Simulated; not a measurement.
What r²SCAN0 and B2GP-PLYP cost for CH5BOSSi

CH5BOSSi (SMILES [SiH3]OBC=S) has 10 atoms, and is taken here as neutral and with spin multiplicity 3, which need not be its ground state. A run at the B2GP-PLYP/def2-SVP level (103 basis functions) finished in 1.3 s, on 4 threads of an Intel Xeon 6975P-C (Granite Rapids). Every run below took under ten seconds.

Neighbour distances include: Si–O 1.66 Å, C–S 1.61 Å, B–O 1.35 Å, B–C 1.57 Å. Single points, computed with an electronic-structure code. Settings: unrestricted. Each one ran with 4 threads of an Intel Xeon 6975P-C (Granite Rapids).

Method              Basis                         Energy (hartree)  Dipole (D)  Wall time  Notes
r²SCAN0-D3(BJ)-ATM  x2c-TZVPPall (247 functions)  −830.57189        0.47        5.5 s      also forces
B2GP-PLYP           def2-SVP (103 functions)      −828.00934        –           1.3 s      13 frozen orbitals

No cost ratio is given, since the runs differ in settings.

The B2GP-PLYP/def2-SVP run was launched with:
    dft run in.yaml --threads 4 --pin off --events-out ev --progress --plain --max-ram 10444MiB

Each time is the wall time of a single run on a host shared with other jobs, which makes it rough. The program was a development build of December 2026, and later builds may differ in speed. Unless noted, its times include a search for a lower state from other starts. Results belong to these settings; their convergence is not shown here.
